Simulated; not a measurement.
# The cost of calculations on HoN6H18

HoN6H18 has 25 atoms, and is taken here with a charge of +3 and with spin multiplicity 5, which need not be its ground state. A run at the RPA@PBE/def2-SVP level (252 basis functions) took 86 s, on 4 threads of an Arm Neoverse V2, building on an earlier run. Every run below took under five minutes.

Neighbour distances: Ho–N 2.49 Å, N–H 1.04 Å. Single points, computed with an electronic-structure code. Settings: unrestricted; no search from other starts; core potential; started from an earlier run. Hardware for each run: 4 threads of an Arm Neoverse V2.
- PBE-D4 (def2-SVP, 252 functions): 55 s; energy −1286.38440 hartree
- r²SCAN-D4 (def2-TZVP, 387 functions): 4.6 min; energy −1286.64109 hartree
- PBE0-D4 (def2-SVP, 252 functions): 98 s; energy −1286.23369 hartree
- MP2 (def2-SVP, 252 functions; 10 frozen orbitals): 41 s; energy −1283.98044 hartree, correlation energy −2.10554 hartree
- RPA@PBE (def2-SVP, 252 functions; 10 frozen orbitals): 86 s; energy −1284.82013 hartree, correlation energy −3.09714 hartree

No ratio to PBE-D4/def2-SVP is drawn for the higher levels, because of different settings or a start from an earlier run.

The RPA@PBE/def2-SVP run was launched with `dft run in.yaml --threads 4 --pin off --events-out ev --progress --plain --max-ram 6963MiB`.

Times are wall-clock times, each measured once on a shared host, where other jobs can slow it. The program was a development build of December 2026, and later builds may differ in speed. The results hold for the settings shown, and need not be converged.
